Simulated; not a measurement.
# CH11NO2Si3: results and run times by method

CH11NO2Si3 (SMILES C[SiH2]O[SiH2]O[SiH2]N) has 18 atoms, and is taken here as neutral and with spin multiplicity 1. A run at the CCSD(T)/def2-SVP level (165 basis functions) needed 13 s, on 4 threads of an AMD EPYC 9R45 (Zen 5). Every run below took under a minute.

Neighbour distances include: Si–O 1.65 to 1.67 Å, Si–N 1.72 Å, Si–C 1.87 Å, Si–H 1.48 to 1.50 Å. Single points, run with an electronic-structure code. Each run used 4 threads of an AMD EPYC 9R45 (Zen 5).

| Method | Basis | Energy (hartree) | Correlation energy (hartree) | Wall time | Notes |
| --- | --- | --- | --- | --- | --- |
| MP2 | def2-TZVPP (404 functions) | −1116.87449 | −1.22904 | 4.2 s | 19 frozen orbitals |
| CCSD(T) | def2-SVP (165 functions) | −1116.08849 | −1.07431 | 13 s | 19 frozen orbitals |

No ratio is drawn from the two times, since the runs differ in settings.

Another geometry was used too. Neighbour distances include: Si–O 1.61 to 1.63 Å, Si–N 1.72 Å, Si–C 1.89 Å, Si–H 1.46 to 1.47 Å. Single point, computed with an electronic-structure code. Settings: def2-SVP (165 functions); no search from other starts. r²SCAN-D4 took 0.82 s on 4 threads of an AMD EPYC 9R45 (Zen 5). Result: energy −1117.93066 hartree.

The CCSD(T)/def2-SVP run was launched with `dft run input.yaml --threads 4 --pin off --max-ram 7830MiB --events-out events.jsonl --progress --plain --runs-dir runs`.

Times are wall-clock times, each measured once on a shared host, where other jobs can slow it. The program was a development build of December 2026, and later builds may differ in speed. Unless noted, its times include a search for a lower state from other starts. The results hold for the settings shown, and need not be converged.
